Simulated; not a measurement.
CH2BNS at 11 levels of theory: results, times and hardware

CH2BNS (SMILES S=C1BN1) has 6 atoms, and is taken here as neutral and with spin multiplicity 1. A run at the CCSD(T)/def2-TZVPP level (163 basis functions) needed 25 s, on 2 threads of an Arm Neoverse V1. Every run below took under a minute.

Neighbour distances include: C–S 1.61 Å, C–N 1.37 Å, B–N 1.38 Å, B–C 1.52 Å. Single points, computed with an electronic-structure code. Each one ran with 2 threads of an Arm Neoverse V1.

Method     Basis                       Energy (hartree)  Correlation energy (hartree)  HOMO–LUMO gap (eV)  Dipole (D)  Wall time  Notes
LDA        def2-TZVPP (163 functions)  −514.67779        –                             2.32                –           1.1 s
BLYP-D4    def2-TZVPP (163 functions)  −517.09506        –                             2.42                –           1.9 s
B97M-V     def2-TZVPP (163 functions)  −517.02479        –                             2.92                –           6.5 s
r²SCAN-D4  def2-TZVPP (163 functions)  −517.02599        –                             2.81                4.00        3.9 s      also forces
HSE06-D4   def2-TZVPP (163 functions)  −516.82694        –                             3.76                –           2.4 s
LC-ωPBE    def2-TZVPP (163 functions)  −516.91060        –                             9.48                –           2.1 s
PBE0-D4    def2-TZVPP (163 functions)  −516.84090        –                             4.54                –           2.2 s
PBE-QIDH   def2-TZVPP (163 functions)  −516.72644        –                             –                   –           4.0 s      8 frozen orbitals
MP2        def2-QZVPP (301 functions)  −516.38762        −0.65883                      –                   –           11 s       8 frozen orbitals
RPA@PBE    def2-TZVPP (163 functions)  −516.66338        −0.99377                      –                   –           3.4 s      8 frozen orbitals
CCSD(T)    def2-TZVPP (163 functions)  −516.38307        −0.67083                      –                   –           25 s       8 frozen orbitals

At the same numerical settings on the same kind of machine, PBE-QIDH/def2-TZVPP took about 3.8 times as long as LDA/def2-TZVPP, RPA@PBE/def2-TZVPP about 3.2 times and CCSD(T)/def2-TZVPP about 23 times. No ratio to LDA/def2-TZVPP is drawn for r²SCAN-D4/def2-TZVPP or MP2/def2-QZVPP, since the runs differ in settings.

The CCSD(T)/def2-TZVPP run was launched with:
    dft run in.yaml --threads 2 --pin off --events-out ev --progress --plain --max-ram 4352MiB

Each time is the wall time of a single run on a host shared with other jobs, which makes it rough. The program was a development build of December 2026, and later builds may differ in speed. Unless noted, its times include a search for a lower state from other starts. Results belong to these settings; their convergence is not shown here.
